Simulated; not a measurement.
# Timings for LiNbO3: PBE, HSE06 and more

The system is a crystal of composition LiNbO3. A run at the HSE06 level (10 atoms, 4×4×4 k mesh) needed 91 s, on one NVIDIA H100 GPU and 2 threads of an AMD EPYC 7R13 (Zen 3).

Cell: 10 atoms, space group R-3, edges of 5.613 Å, angles of 55.3°, 11.13 Å³ per atom. Single points with forces, stress and bands on a path, run with an electronic-structure code. Settings: no spin polarisation.

| Method | Basis | k mesh | Gap (eV) | Pressure (GPa) | Largest force (eV/Å) | Wall time | Hardware | Notes |
| --- | --- | --- | --- | --- | --- | --- | --- | --- |
| PBE | PAW, 420 eV | 6×6×6 | 4.02 | 3.9 | 0.244 | 6.2 s | 2 threads, AMD EPYC 7R13 (Zen 3) |  |
| r²SCAN | PAW, 500 eV | 6×6×6 | 4.44 | 0.0 | 0.003 | 8.4 s | 2 threads, AMD EPYC 7R13 (Zen 3) |  |
| HSE06 | PAW, 420 eV | 4×4×4 | 5.52 | −2.6 | 0.422 | 91 s | 1 × NVIDIA H100 + 2 threads, AMD EPYC 7R13 (Zen 3) |  |
| PBE0 | PAW, 420 eV | 4×4×4 | 6.29 | −2.7 | 0.420 | 95 s | 1 × NVIDIA H100 + 2 threads, AMD EPYC 7R13 (Zen 3) | also fields on a grid |

No ratio to PBE is drawn for r²SCAN, HSE06 or PBE0, since the runs differ in hardware or settings.

Starting cell: 10 atoms, space group R-3, edges of 5.727 Å, angles of 55°, 11.72 Å³ per atom. Relaxations of cell and atoms, computed with an electronic-structure code. Settings: a 6×6×6 k mesh; no spin polarisation. Hardware for each run: 4 threads of an Intel Xeon 6975P-C (Granite Rapids).

| Method | Basis | Relaxed volume (Å³/atom) | Gap (eV) | Wall time |
| --- | --- | --- | --- | --- |
| PBEsol | PAW (an earlier set), 420 eV | 11.05 | 3.98 | 9.5 s |
| r²SCAN | PAW (an earlier set), 500 eV | 11.11 | 4.43 | 15 s |

No cost ratio is given, since the runs differ in settings.

The r²SCAN (relaxation) run was launched with `dft run input.yaml --threads 4 --pin off --max-ram 10240MiB --backend cpu --events-out ev --progress --plain --runs-dir out`.

Times are wall-clock times, each measured once on a host shared with other jobs, which makes it rough. Other jobs may have used the GPU too. The program was a development build of December 2026, and later builds may differ in speed. Gaps are read on the k mesh, which can miss the band edges. Results belong to these settings; their convergence is not shown here.
